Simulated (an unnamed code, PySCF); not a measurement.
# C6H10 at 15 levels of theory: results, times and hardware

C6H10 (SMILES CC1C=CCC1) has 16 atoms, and is taken here as neutral and with spin multiplicity 1. A run at the CCSD(T)/def2-TZVPP level (326 basis functions) finished in 15 s in the unnamed code, on one NVIDIA H100 GPU and 2 threads of an AMD EPYC 7R13 (Zen 3).

Neighbour distances: C–C 1.33 to 1.54 Å, C–H 1.08 to 1.10 Å. Single points, computed with the unnamed code. Each run used one NVIDIA H100 GPU and 2 threads of an AMD EPYC 7R13 (Zen 3).

| Method | Basis | Energy (hartree) | Correlation energy (hartree) | HOMO–LUMO gap (eV) | Dipole (D) | Wall time | Notes |
| --- | --- | --- | --- | --- | --- | --- | --- |
| BLYP-D4 | def2-TZVPP (326 functions) | −234.61860 | – | 5.26 | – | 2.2 s |  |
| revPBE-D4 | def2-TZVPP (326 functions) | −234.69548 | – | 5.31 | – | 2.4 s |  |
| B97M-V | def2-TZVPP (326 functions) | −234.73640 | – | 5.77 | – | 5.5 s |  |
| r²SCAN-D4 | def2-TZVPP (326 functions) | −234.58031 | – | 5.71 | 0.23 | 3.0 s | also forces |
| BHLYP-D4 | def2-TZVPP (326 functions) | −234.58877 | – | 9.39 | – | 2.5 s |  |
| HSE06-D4 | def2-TZVPP (326 functions) | −234.43173 | – | 6.62 | – | 3.3 s |  |
| PBE0-D4 | def2-TZVPP (326 functions) | −234.44725 | – | 7.40 | – | 3.2 s |  |
| PBE-QIDH | def2-TZVPP (326 functions) | −234.40437 | – | – | – | 4.5 s | 6 frozen orbitals |
| MP2 | def2-QZVPP (642 functions) | −234.17872 | −1.07053 | – | – | 8.5 s | 6 frozen orbitals |
| RPA@PBE | def2-TZVPP (326 functions) | −234.71456 | −1.67098 | – | – | 3.2 s | 6 frozen orbitals |
| CCSD(T) | def2-TZVPP (326 functions) | −234.20433 | −1.10662 | – | – | 15 s | 6 frozen orbitals |

No ratio to BLYP-D4/def2-TZVPP is drawn for the higher levels, because of different settings or a GPU on a shared host.

Another geometry was used too. Neighbour distances: C–C 1.32 to 1.55 Å, C–H 1.08 to 1.09 Å. No bond of normal length joins C6H9 and H, which come within 2.41 Å. The geometry need not be a minimum. Single points, computed with PySCF 2.14.0. Settings: 6-31G* (104 functions). Hardware for each run: 1 thread of an Intel Xeon at 2.5 GHz (Skylake/Cascade Lake).

| Method | Energy (hartree) | HOMO–LUMO gap (eV) | Dipole (D) | Notes |
| --- | --- | --- | --- | --- |
| revPBE | −234.41542 | 2.00 | 2.95 |  |
| r²SCAN | −234.32568 | 2.20 | 3.03 |  |
| PBE0 | −234.18490 | 3.62 | 2.97 |  |
| B2PLYP | −234.17542 | – | – | 6 frozen orbitals |

The CCSD(T)/def2-TZVPP run was launched with `dft run in.yaml --threads 2 --pin off --events-out ev --progress --plain --max-ram 22528MiB --backend cuda --devices 0, --max-vram 18GiB`.

Each time is the wall time of a single run on a host shared with other jobs, which makes it rough. Other jobs may have used the GPU too. The times of the unnamed code are those of a development build of December 2026. Unless noted, its times include a search for a lower state from other starts. The results hold for the settings shown, and need not be converged.
